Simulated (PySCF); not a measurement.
# C5H13O2P: results and run times by method

C5H13O2P (SMILES CC[PH](=O)CCCO) has 21 atoms, and is taken here as neutral and with spin multiplicity 1. An NMR calculation at the PBE0/pcSseg-1 level (208 basis functions) took 39 s in PySCF, on 1 thread of an Arm Neoverse V1. Every run below took under a minute.

Neighbour distances include: P–O 1.51 Å, C–P 1.82 Å, C–O 1.39 Å, C–C 1.52 to 1.53 Å. NMR calculations, computed with PySCF 2.14.0 (with in-house routines). Settings: pcSseg-1 (208 functions); density fitting. Each run used 1 thread of an Arm Neoverse V1.

| Method | Mean C shielding (ppm) | Mean H shielding (ppm) | HOMO–LUMO gap (eV) | Wall time | Notes |
| --- | --- | --- | --- | --- | --- |
| PBE0 | 155.9 | 28.74 | 8.51 | 39 s | continuum solvent, chloroform; also field gradients |
| ωB97X-D | 155.9 | 28.98 | 11.71 | 46 s |  |

No ratio is drawn from the two times, since the runs differ in settings.

Each time is the wall time of a single run on a host shared with other jobs, which makes it rough. Results belong to these settings; their convergence is not shown here.
